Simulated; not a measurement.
# What HF and r²SCAN cost for B2H2Br2F2

B2H2Br2F2 (SMILES FBBr.FBBr) has 8 atoms, and is taken here as neutral and with spin multiplicity 1. A run at the r²SCAN-D4/def2-SVP level (130 basis functions) took 2.8 s, on 2 threads of an Arm Neoverse V1. Every run below took under ten seconds.

Neighbour distances: B–Br 1.85 Å, B–F 1.31 Å, B–H 1.17 Å. No bond of normal length joins BHBrF and BHBrF, which come within 2.86 Å. Single points, run with an electronic-structure code. Each run used 2 threads of an Arm Neoverse V1.

| Method | Basis | Energy (hartree) | HOMO–LUMO gap (eV) | Wall time | Notes |
| --- | --- | --- | --- | --- | --- |
| r²SCAN-D4 | def2-SVP (130 functions) | −5398.11519 | 5.84 | 2.8 s | no search from other starts |
| HF | STO-3G (58 functions) | −5335.49691 | – | 0.36 s |  |

No ratio is drawn from the two times, since the runs differ in settings.

The r²SCAN-D4/def2-SVP run was launched with `dft run input.yaml --threads 2 --pin off --max-ram 6090MiB --events-out events.jsonl --progress --plain --runs-dir runs`.

Times are wall-clock times, each measured once on a host shared with other jobs, which makes it rough. The program was a development build of December 2026, and later builds may differ in speed. Unless noted, its times include a search for a lower state from other starts. The results hold for the settings shown, and need not be converged.
